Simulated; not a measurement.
# What PBE and HSE06 cost for Zr31O63Cl

The system is a supercell of composition Zr31O63Cl with a charge of −3 per cell. A run at the HSE06 level (95 atoms, 1×1×1 k mesh) finished in 2.5 min, on 8 threads of an Arm Neoverse V2, building on an earlier run.

Cell: 95 atoms, edges of 10.241, 10.241 and 10.568 Å, angles of 90°, 11.67 Å³ per atom. Single points with forces, run with an electronic-structure code. Settings: a 1×1×1 k mesh; no spin polarisation. Each run used 8 threads of an Arm Neoverse V2.
- PBE (plane waves to 420 eV with PAW (an earlier set); started from an earlier run): 5.5 s; gap 3.71 eV, largest force 0.004 eV/Å
- r²SCAN (plane waves to 500 eV with PAW (an earlier set)): 16 s; gap 4.16 eV, largest force 0.135 eV/Å
- HSE06 (plane waves to 420 eV with PAW (an earlier set); started from an earlier run; also populations and analysis of states): 2.5 min; gap 5.23 eV, largest force 0.331 eV/Å

No ratio to PBE is drawn for r²SCAN or HSE06, since the runs differ in settings. The gap is 1.52 eV wider with HSE06 than with PBE.

The HSE06 run was launched with `dft run input.yaml --threads 8 --pin off --max-ram 19783MiB --backend cpu --events-out ev --progress --plain --runs-dir out`.

Times are wall-clock times, each measured once on a host shared with other jobs, which makes it rough. The times of the program are those of a development build of December 2026. Gaps lie between the cell's highest filled and lowest empty level on the k mesh. The results hold for the settings shown, and need not be converged.
